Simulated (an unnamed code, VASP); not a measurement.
# InGaAs2 at 2 levels of theory: results, times and hardware

The system is a crystal of composition InGaAs2. A relaxation of cell and atoms at the r²SCAN+rVV10 level (8 atoms, 6×6×6 k mesh) needed 48 s in the unnamed code, on 4 threads of an AMD EPYC 7B13 (Zen 3).

Starting cell: 8 atoms, space group I4_1/amd, edges of 6.716 Å, angles of 131.7°, 131.7° and 70.8°, 20.70 Å³ per atom. Relaxation of cell and atoms, run with the unnamed code. Settings: plane waves to 500 eV with PAW; a 6×6×6 k mesh; no spin polarisation. r²SCAN+rVV10 took 48 s on 4 threads of an AMD EPYC 7B13 (Zen 3). Result: relaxed volume 20.76 Å³/atom, no gap.

The cell is the same as at the start above. Single point with forces and stress, run with VASP 6.6.1. Settings: plane waves to 500 eV with PAW (As, Ga_d, In_d); a 6×6×6 k mesh; no spin polarisation; PBEsol. Result: no gap, pressure 0.2 GPa.

The r²SCAN+rVV10 run was launched with `dft run input.yaml --threads 4 --pin off --max-ram 4608MiB --backend cpu --events-out ev --progress --plain --runs-dir out`.

Each time is the wall time of a single run on a host shared with other jobs, which makes it rough. The unnamed code was a development build of December 2026, and later builds may differ in speed. The results hold for the settings shown, and need not be converged.
